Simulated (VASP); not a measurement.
# What PBE and r²SCAN cost for LaTiF6

The system is a crystal of composition LaTiF6. A run at the r²SCAN level (8 atoms, 5×5×5 k mesh) took 8.6 min in VASP, with 1 MPI rank on an Intel Xeon (Emerald Rapids). Every run below took under ten minutes.

Cell: 8 atoms, space group R-3m, edges of 4.698 Å, angles of 99.1°, 12.41 Å³ per atom. Single point with forces and stress, computed with VASP 6.6.1. Settings: plane waves to 660 eV with PAW (F, La, Ti_sv); a 5×5×5 k mesh; no spin polarisation. r²SCAN took 8.6 min with 1 MPI rank on an Intel Xeon (Emerald Rapids). Result: no gap, pressure 13.3 GPa, largest force 3.070 eV/Å.

The forces show that the atoms are well away from equilibrium. The time of r²SCAN includes a first step with PBE, which took 3.0 min.

Another cell: 8 atoms, space group R-3m, edges of 5.818 Å, angles of 90°, 120° and 60°, 17.41 Å³ per atom. Single point with forces and stress, run with VASP 6.6.1. Settings: plane waves to 600 eV with PAW (F, La, Ti_sv); an 8×8×8 k mesh; no spin polarisation. PBE took 7.6 min with 1 MPI rank on an Intel Xeon. Result: no gap, pressure 13.4 GPa, largest force 1.078 eV/Å.

The forces show that the atoms are well away from equilibrium.

Each step of the r²SCAN run was launched with `mpirun -np 1 vasp_std > vasp.out`.

Each time is the wall time of a single run on a host shared with other jobs, which makes it rough. Results belong to these settings; their convergence is not shown here.
